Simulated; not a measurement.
# Timings for Mg3Se4: PBE, PBE0 and more

Mg3Se4 has 7 atoms, and is taken here as neutral and with spin multiplicity 3, which need not be its ground state. A run at the PBE0-D4/def2-SVP level (182 basis functions) needed 21 s, on 4 threads of an Arm Neoverse V1.

Neighbour distances: Mg–Se 2.53 to 2.72 Å, Mg–Mg 2.97 to 3.05 Å. Single points, computed with an electronic-structure code. Settings: def2-SVP (182 functions); unrestricted; no search from other starts. Hardware for each run: 4 threads of an Arm Neoverse V1.

| Method | Energy (hartree) | Wall time | Notes |
| --- | --- | --- | --- |
| PBE-D4 | −10203.57385 | 10 s | started from an earlier run |
| r²SCAN-D4 | −10205.28751 | 24 s | started from an earlier run |
| PBE0-D4 | −10203.92589 | 21 s |  |

No ratio to PBE-D4 is drawn for r²SCAN-D4 or PBE0-D4, because of different settings or a start from an earlier run.

The PBE0-D4 run was launched with `dft run in.yaml --threads 4 --pin off --events-out ev --progress --plain --max-ram 4787MiB`.

Times are wall-clock times, each measured once on a host shared with other jobs, which makes it rough. The program was a development build of December 2026, and later builds may differ in speed. The results hold for the settings shown, and need not be converged.
